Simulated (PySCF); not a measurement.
# What BP86 and PBE0 cost for C15H24

C15H24 (SMILES CCC(C)CCCC(C)c1ccccc1) has 39 atoms, and is taken here as neutral and with spin multiplicity 1. An NMR calculation at the PBE0/6-31G* level (258 basis functions) took 80 s in PySCF, on 1 thread of an Arm Neoverse V2. Every run below took under five minutes.

Neighbour distances: C–C 1.38 to 1.54 Å, C–H 1.08 to 1.10 Å. NMR calculations, computed with PySCF 2.14.0 (with in-house routines). Settings: 6-31G* (258 functions); density fitting. Each run used 1 thread of an Arm Neoverse V2.
- BP86: 1.9 min; mean C shielding 124.1 ppm, mean H shielding 29.76 ppm, HOMO–LUMO gap 5.03 eV
- OLYP: 1.9 min; mean C shielding 125.3 ppm, mean H shielding 29.94 ppm, HOMO–LUMO gap 5.08 eV
- PBE0: 80 s; mean C shielding 127.7 ppm, mean H shielding 29.84 ppm, HOMO–LUMO gap 6.98 eV

With matching settings and hardware, PBE0 took about 0.71 times as long as BP86. A ratio under one can come from fewer iterations or a quieter host.

Each time is the wall time of a single run on a shared host, where other jobs can slow it. The results hold for the settings shown, and need not be converged.
